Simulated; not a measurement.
# How long does CCSD(T) take for SiNH3OCl?

SiNH3OCl (SMILES [NH3+][Si](=O)Cl) has 7 atoms, and is taken here with a charge of +1 and with spin multiplicity 1. A run at the CCSD(T)/def2-TZVP level (154 basis functions) finished in 64 s, on 1 thread of an Intel Xeon at 2.5 GHz (Skylake/Cascade Lake). Every run below took under five minutes.

Neighbour distances: Si–Cl 1.98 Å, Si–O 1.51 Å, Si–N 1.89 Å, N–H 1.03 Å. Single points, run with an electronic-structure code. Each one ran with 1 thread of an Intel Xeon at 2.5 GHz (Skylake/Cascade Lake).

| Method | Basis | Energy (hartree) | Correlation energy (hartree) | HOMO–LUMO gap (eV) | Wall time | Notes |
| --- | --- | --- | --- | --- | --- | --- |
| PBE0 | def2-TZVPD (193 functions) | −880.93688 | – | 6.83 | 19 s | also forces |
| CCSD(T) | def2-TZVP (154 functions) | −880.17845 | −0.79618 | – | 64 s | 12 frozen orbitals |

No cost ratio is given, since the runs differ in settings.

Another geometry was used too. Neighbour distances: Si–Cl 1.93 Å, Si–O 1.49 Å, Si–N 1.95 Å, N–H 1.02 to 1.03 Å. Single point, run with an electronic-structure code. Settings: def2-SVP (79 functions); no search from other starts. r²SCAN-D4 took 3.6 s on 1 thread of an Intel Xeon at 2.5 GHz (Skylake/Cascade Lake). Result: energy −880.79929 hartree, HOMO–LUMO gap 5.23 eV.

The CCSD(T)/def2-TZVP run was launched with `dft run input.yaml --threads 1 --pin off --max-ram 2610MiB --events-out events.jsonl --progress --plain --runs-dir runs`.

Times are wall-clock times, each measured once on a host shared with other jobs, which makes it rough. The times of the program are those of a development build of December 2026. Unless noted, its times include a search for a lower state from other starts. The results hold for the settings shown, and need not be converged.
